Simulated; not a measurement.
# What PBE and PBE0 cost for Au3H6

Au3H6 has 9 atoms, and is taken here with a charge of −1 and with spin multiplicity 1. A run at the PBE0-D4/def2-TZVPD level (183 basis functions) needed 2.6 s, on 4 threads of an Arm Neoverse V2, building on an earlier run. Every run below took under ten seconds.

Neighbour distances: Au–Au 2.69 to 2.75 Å, Au–H 1.60 to 1.94 Å. Single points, computed with an electronic-structure code. Settings: def2-TZVPD (183 functions); no search from other starts; core potential; started from an earlier run. Hardware for each run: 4 threads of an Arm Neoverse V2.
- PBE-D4: 2.0 s; energy −410.96301 hartree, HOMO–LUMO gap 0.88 eV
- r²SCAN-D4: 4.3 s; energy −411.01754 hartree, HOMO–LUMO gap 1.06 eV
- PBE0-D4: 2.6 s; energy −410.81252 hartree, HOMO–LUMO gap 2.13 eV

No ratio to PBE-D4 is drawn for r²SCAN-D4 or PBE0-D4, because of a start from an earlier run. The highest filled level lies above zero in at least one run, where the extra charge is then held only by the finite basis.

The PBE0-D4 run was launched with `dft run in.yaml --threads 4 --pin off --events-out ev --progress --plain --max-ram 3916MiB`.

Each time is the wall time of a single run on a shared host, where other jobs can slow it. The times of the program are those of a development build of December 2026. Results belong to these settings; their convergence is not shown here.
